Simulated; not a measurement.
# In15SnP16 at 3 levels of theory: results, times and hardware

The system is a supercell of composition In15SnP16 with a charge of +1 per cell. A run at the HSE06 level (32 atoms, 1×1×1 shifted k mesh) finished in 11 s, on one NVIDIA H100 GPU and 2 threads of an AMD EPYC 7R13 (Zen 3), building on an earlier run. Every run below took under a minute.

Cell: 32 atoms, edges of 10.233 Å, angles of 109.5°, 25.78 Å³ per atom. Single points with forces, computed with an electronic-structure code. Settings: a 1×1×1 shifted k mesh; no spin polarisation. Hardware for each run: one NVIDIA H100 GPU and 2 threads of an AMD EPYC 7R13 (Zen 3).

| Method | Basis | Gap (eV) | Largest force (eV/Å) | Wall time | Notes |
| --- | --- | --- | --- | --- | --- |
| PBE | PAW (an earlier set), 550 eV | 1.83 | 0.023 | 2.2 s |  |
| r²SCAN | PAW (an earlier set), 500 eV | 2.17 | 0.079 | 2.1 s |  |
| HSE06 | PAW (an earlier set), 420 eV | – | 0.110 | 11 s | started from an earlier run; also populations and analysis of states |

No ratio to PBE is drawn for r²SCAN or HSE06, since the runs differ in settings. At one k point in this cell, the results of HSE06 may be off.

Times are wall-clock times, each measured once on a host shared with other jobs, which makes it rough. Other jobs may have used the GPU too. The times of the program are those of a development build of December 2026. Gaps lie between the cell's highest filled and lowest empty level on the k mesh. The 1×1×1 mesh is coarse, and a denser one would cost more. Results belong to these settings; their convergence is not shown here.
